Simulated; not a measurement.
The cost of calculations on C5H5ClOS

C5H5ClOS (SMILES CCC(=O)C(Cl)=C=S) has 13 atoms, and is taken here as neutral and with spin multiplicity 1. A run at the r²SCAN-D4/def2-SVP level (145 basis functions) finished in 2.1 s, on 4 threads of an Arm Neoverse V1. Every run below took under ten seconds.

Neighbour distances include: C–Cl 1.75 Å, C–S 1.54 Å, C–O 1.21 Å, C–C 1.31 to 1.53 Å. Single points, run with an electronic-structure code. Hardware for each run: 4 threads of an Arm Neoverse V1.

Method     Basis                     Energy (hartree)  Wall time  Notes
r²SCAN-D4  def2-SVP (145 functions)  −1126.43616       2.1 s      no search from other starts
HF         STO-3G (53 functions)     −1111.44315       0.26 s

No ratio is drawn from the two times, since the runs differ in settings.

The r²SCAN-D4/def2-SVP run was launched with:
    dft run input.yaml --threads 4 --pin off --max-ram 7830MiB --events-out events.jsonl --progress --plain --runs-dir runs

Each time is the wall time of a single run on a shared host, where other jobs can slow it. The times of the program are those of a development build of December 2026. Unless noted, its times include a search for a lower state from other starts. Results belong to these settings; their convergence is not shown here.
